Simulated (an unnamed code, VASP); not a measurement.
# How long does HSE06 take for Si47C47?

The system is a supercell of composition Si47C47. A run at the HSE06 level (94 atoms, 1×1×1 k mesh) took 1.8 min in the unnamed code, on one NVIDIA H100 GPU and 2 threads of an AMD EPYC 7R13 (Zen 3).

Cell: 94 atoms, edges of 9.234, 10.663 and 10.076 Å, angles of 90°, 10.55 Å³ per atom. Single points with forces and stress, run with VASP 6.6.1. Settings: plane waves to 520 eV with PAW (C, Si); a 1×1×1 shifted k mesh; no spin polarisation; symmetry off.

| Method | Gap (eV) | Pressure (GPa) | Largest force (eV/Å) | Hardware | Notes |
| --- | --- | --- | --- | --- | --- |
| PBEsol | 0.15 | 0.8 | 0.201 | 1 MPI rank, AMD EPYC 7R13 (Zen 3) |  |
| r²SCAN | 0.16 | 0.3 | 0.269 | 1 MPI rank, virtual AMD Turin | also fields on a grid |

Cell: 94 atoms, edges of 9.234, 10.663 and 10.076 Å, angles of 90°, 10.55 Å³ per atom. Its atoms' positions may differ from those above. Single point with forces, populations and analysis of states, computed with the unnamed code. Settings: plane waves to 420 eV with PAW; a 1×1×1 k mesh; spin-polarised. HSE06 took 1.8 min on one NVIDIA H100 GPU and 2 threads of an AMD EPYC 7R13 (Zen 3). Result: largest force 0.210 eV/Å.

At one k point in this cell, the results of HSE06 may be off.

The HSE06 run was launched with `dft run in.yaml --threads 2 --pin off --max-ram 30400MiB --runs-dir r --events-out ev --progress --plain --backend cuda --devices 0, --max-vram 18GiB`.

Each time is the wall time of a single run on a host shared with other jobs, which makes it rough. Other jobs may have used the GPU too. The times of the unnamed code are those of a development build of December 2026. With spin, its times can include a search for a lower state. Gaps lie between the cell's highest filled and lowest empty level on the k mesh. The results hold for the settings shown, and need not be converged.
